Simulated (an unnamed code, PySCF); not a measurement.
# C3H5N: results and run times by method

C3H5N (SMILES [CH2]C#[N+]C) has 9 atoms, and is taken here with a charge of +1 and with spin multiplicity 2. A run at the ωB97X-D3(BJ)/def2-TZVP level (154 basis functions) needed 8.5 s in PySCF, on 1 thread of an Arm Neoverse V1.

Neighbour distances: C–N 1.16 to 1.41 Å, C–C 1.38 Å, C–H 1.10 Å. Single point, computed with PySCF 2.14.0 (with in-house routines). Settings: def2-TZVP (154 functions); unrestricted; density fitting. ωB97X-D3(BJ) took 8.5 s on 1 thread of an Arm Neoverse V1. Result: energy −171.86110 hartree.

Another geometry was used too. Neighbour distances: C–N 1.21 to 1.45 Å, C–C 1.31 Å, C–H 1.08 to 1.09 Å. Single point, computed with the unnamed code. Settings: def2-TZVP (154 functions); unrestricted; revPBE0-D3(BJ)-ATM on 2 threads of an Arm Neoverse V2. Result: energy −171.69928 hartree.

The revPBE0-D3(BJ)-ATM run was launched with `dft run in.yaml --threads 2 --pin off --events-out ev --progress --plain --max-ram 4352MiB`.

Each time is the wall time of a single run on a host shared with other jobs, which makes it rough. The unnamed code was a development build of December 2026. Results belong to these settings; their convergence is not shown here.
